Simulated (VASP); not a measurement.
TmSi3 at 4 levels of theory: results, times and hardware

The system is a crystal of composition TmSi3. A run at the r²SCAN level (4 atoms, 5×5×5 k mesh) finished in 7.6 min in VASP, with 1 MPI rank on an Intel Xeon 6975P-C (Granite Rapids). Every run below took under ten minutes.

Cell: 4 atoms, space group Pm-3m, edges of 4.105 Å, angles of 90°, 17.29 Å³ per atom. Single points with bands on a path and populations, computed with VASP 6.6.1. Settings: plane waves to 520 eV with PAW (Si, Tm); a 5×5×5 k mesh; spin-polarised. Each run used 1 MPI rank on an Intel Xeon 6975P-C (Granite Rapids).

Method  Gap (eV)  Pressure (GPa)  Net moment (μB)  Wall time
PBE     none      −3.2            1.02             2.0 min
revPBE  none      −2.1            1.03             1.9 min
TPSS    none      −5.7            1.20             5.2 min
r²SCAN  none      −3.5            1.39             7.6 min

No ratio to PBE is drawn for TPSS or r²SCAN, because of possibly different states.

The r²SCAN run was launched with:
    mpirun -np 1 vasp_std > vasp.out

Each time is the wall time of a single run on a host shared with other jobs, which makes it rough. Some runs may not have reached the lowest state. Results belong to these settings; their convergence is not shown here.
